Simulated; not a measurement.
# The cost of calculations on C5H7BO2

C5H7BO2 (SMILES OB(O)C1=CCC=C1) has 15 atoms, and is taken here as neutral and with spin multiplicity 1. A run at the CCSD(T)/def2-TZVPP level (346 basis functions) took 8.0 s, on one NVIDIA H100 GPU and 2 threads of an AMD EPYC 7R13 (Zen 3).

Neighbour distances include: B–O 1.36 to 1.37 Å, C–C 1.34 to 1.49 Å, B–C 1.56 Å, O–H 0.96 Å. Single points, run with an electronic-structure code. Hardware for each run: one NVIDIA H100 GPU and 2 threads of an AMD EPYC 7R13 (Zen 3).

| Method | Basis | Energy (hartree) | Correlation energy (hartree) | HOMO–LUMO gap (eV) | Dipole (D) | Wall time | Notes |
| --- | --- | --- | --- | --- | --- | --- | --- |
| PBE-D4 | def2-TZVPP (346 functions) | −369.83478 | – | 3.64 | 1.76 | 2.3 s | also forces |
| r²SCAN-D4 | def2-TZVPP (346 functions) | −370.07735 | – | 3.93 | 1.83 | 2.7 s | also forces |
| B3LYP-D4 | def2-TZVPP (346 functions) | −370.30929 | – | 5.14 | 1.82 | 2.5 s | also forces |
| PBE0-D4 | def2-TZVPP (346 functions) | −369.86061 | – | 5.56 | – | 1.8 s |  |
| ωB97X-V | def2-TZVPP (346 functions) | −370.16716 | – | 9.98 | – | 2.7 s |  |
| B2PLYP | def2-TZVPP (346 functions) | −369.98505 | – | – | – | 3.1 s | 8 frozen orbitals |
| MP2 | def2-QZVPP (666 functions) | −369.54421 | −1.46067 | – | – | 6.0 s | 8 frozen orbitals |
| CCSD(T) | def2-TZVPP (346 functions) | −369.52862 | −1.46152 | – | – | 8.0 s | 8 frozen orbitals |

No ratio to PBE-D4/def2-TZVPP is drawn for the higher levels, because of different settings or a GPU on a shared host.

The CCSD(T)/def2-TZVPP run was launched with `dft run in.yaml --threads 2 --pin off --events-out ev --progress --plain --max-ram 22528MiB --backend cuda --devices 0, --max-vram 18GiB`.

Times are wall-clock times, each measured once on a host shared with other jobs, which makes it rough. Other jobs may have used the GPU too. The times of the program are those of a development build of December 2026. Unless noted, its times include a search for a lower state from other starts. Results belong to these settings; their convergence is not shown here.
